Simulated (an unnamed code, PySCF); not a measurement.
# How long does CCSD(T) take for CH6AlGaTe?

CH6AlGaTe has 10 atoms, and is taken here as neutral and with spin multiplicity 1. A run at the CCSD(T)/def2-TZVPP level (255 basis functions) finished in 14 min in the unnamed code, on 4 threads of an AMD EPYC 7571.

Neighbour distances include: Al–Te 2.81 Å, C–Te 2.19 Å, Ga–Al 2.50 Å, Al–C 1.97 Å. Single points, computed with the unnamed code. Settings: core potential. Each one ran with 4 threads of an AMD EPYC 7571.

| Method | Basis | Energy (hartree) | Correlation energy (hartree) | HOMO–LUMO gap (eV) | Dipole (D) | Wall time | Notes |
| --- | --- | --- | --- | --- | --- | --- | --- |
| LDA | def2-TZVPP (255 functions) | −2472.14355 | – | 2.70 | – | 4.0 s |  |
| revPBE-D4 | def2-TZVPP (255 functions) | −2476.88583 | – | 2.90 | – | 6.5 s |  |
| B97M-V | def2-TZVPP (255 functions) | −2476.59224 | – | 3.14 | – | 25 s |  |
| r²SCAN-D4 | def2-TZVPP (255 functions) | −2477.06387 | – | 3.22 | 2.19 | 14 s | also forces |
| HSE06-D4 | def2-TZVPP (255 functions) | −2476.60837 | – | 3.79 | – | 14 s |  |
| PBE0-D4 | def2-TZVPP (255 functions) | −2476.62006 | – | 4.54 | – | 10 s |  |
| ωB97X-V | def2-TZVPP (255 functions) | −2476.77470 | – | 8.51 | – | 30 s |  |
| B2PLYP | def2-TZVPP (255 functions) | −2476.31548 | – | – | – | 22 s | 19 frozen orbitals |
| MP2 | def2-QZVPP (478 functions) | −2474.95795 | −1.38601 | – | – | 79 s | 19 frozen orbitals |
| RPA@PBE | def2-TZVPP (255 functions) | −2474.90189 | −1.45197 | – | – | 18 s | 19 frozen orbitals |
| CCSD(T) | def2-TZVPP (255 functions) | −2474.52419 | −1.00344 | – | – | 14 min | 19 frozen orbitals |

At the same numerical settings on the same kind of machine, B2PLYP/def2-TZVPP took about 5.5 times as long as LDA/def2-TZVPP, RPA@PBE/def2-TZVPP about 4.5 times and CCSD(T)/def2-TZVPP about 210 times. No ratio to LDA/def2-TZVPP is drawn for r²SCAN-D4/def2-TZVPP or MP2/def2-QZVPP, since the runs differ in settings.

Another geometry was used too. Neighbour distances include: Al–Te 3.02 Å, C–Te 2.20 Å, Ga–Al 2.48 Å, Al–C 1.99 Å. Single points, run with PySCF 2.14.0. Each run used 1 thread of an Intel Xeon at 2.7 GHz.

| Method | Basis | Energy (hartree) | Correlation energy (hartree) | HOMO–LUMO gap (eV) | Dipole (D) | Notes |
| --- | --- | --- | --- | --- | --- | --- |
| HF | def2-SVP (120 functions) | −2473.07610 | – | 7.86 | 2.71 | core potential; also forces |
| B3LYP | def2-SVP (120 functions) | −2476.74029 | – | 2.62 | 2.67 | core potential; also forces |
| CCSD(T) | 3-21G (87 functions) | −8778.41755 | −0.26341 | – | – | 33 frozen orbitals |

The CCSD(T)/def2-TZVPP run was launched with `dft run in.yaml --threads 4 --pin off --events-out ev --progress --plain --max-ram 10444MiB`.

Each time is the wall time of a single run on a shared host, where other jobs can slow it. The times of the unnamed code are those of a development build of December 2026. Unless noted, its times include a search for a lower state from other starts. The results hold for the settings shown, and need not be converged.
